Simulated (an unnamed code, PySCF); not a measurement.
# The cost of calculations on C5H8Si

C5H8Si (SMILES C=CC#CC[SiH3]) has 14 atoms, and is taken here as neutral and with spin multiplicity 1.

Neighbour distances: Si–C 1.90 Å, C–C 1.22 to 1.45 Å, Si–H 1.49 to 1.50 Å, C–H 1.09 to 1.10 Å. NMR calculations, run with PySCF 2.14.0 (with in-house routines). Settings: pcSseg-1 (149 functions); density fitting.

| Method | Mean C shielding (ppm) | Mean H shielding (ppm) | HOMO–LUMO gap (eV) | Wall time | Hardware |
| --- | --- | --- | --- | --- | --- |
| KT3 | 101.2 | 27.29 | 4.00 | 28 s | 1 thread, Arm Neoverse N1 |
| PBE | 91.8 | 27.03 | 3.96 | 27 s | 1 thread, Arm Neoverse N1 |
| B3LYP | 90.9 | 27.34 | 5.48 | 18 s | 1 thread, Arm Neoverse N1 |
| PBE0 | 95.7 | 27.14 | 5.88 | 12 s | 1 thread, Arm Neoverse V1 |

On like hardware and at like settings, B3LYP took about 0.66 times as long as PBE. A ratio under one can come from fewer iterations or a quieter host. No ratio to PBE is drawn for PBE0, since the runs differ in hardware.

Another geometry was used too. Neighbour distances: Si–C 1.92 Å, C–C 1.23 to 1.45 Å, Si–H 1.50 to 1.51 Å, C–H 1.10 to 1.11 Å. Single points, computed with the unnamed code. Hardware for each run: 2 threads of an Arm Neoverse V1.

| Method | Basis | Energy (hartree) | Correlation energy (hartree) | Notes |
| --- | --- | --- | --- | --- |
| MP2 | def2-TZVPP (309 functions) | −483.84888 | −0.92269 | 10 frozen orbitals |
| CCSD(T) | def2-SVP (128 functions) | −483.46627 | −0.85409 | 10 frozen orbitals |

Another geometry was used too. Neighbour distances: Si–C 1.91 Å, C–C 1.20 to 1.44 Å, Si–H 1.46 to 1.47 Å, C–H 1.08 to 1.09 Å. Single point, computed with the unnamed code. Settings: def2-SVP (128 functions); no search from other starts. r²SCAN-D4 result: energy −484.36072 hartree, HOMO–LUMO gap 4.52 eV.

The CCSD(T)/def2-SVP run was launched with `dft run input.yaml --threads 2 --pin off --max-ram 5220MiB --events-out events.jsonl --progress --plain --runs-dir runs`.

Each time is the wall time of a single run on a host shared with other jobs, which makes it rough. The unnamed code was a development build of December 2026. Results belong to these settings; their convergence is not shown here.
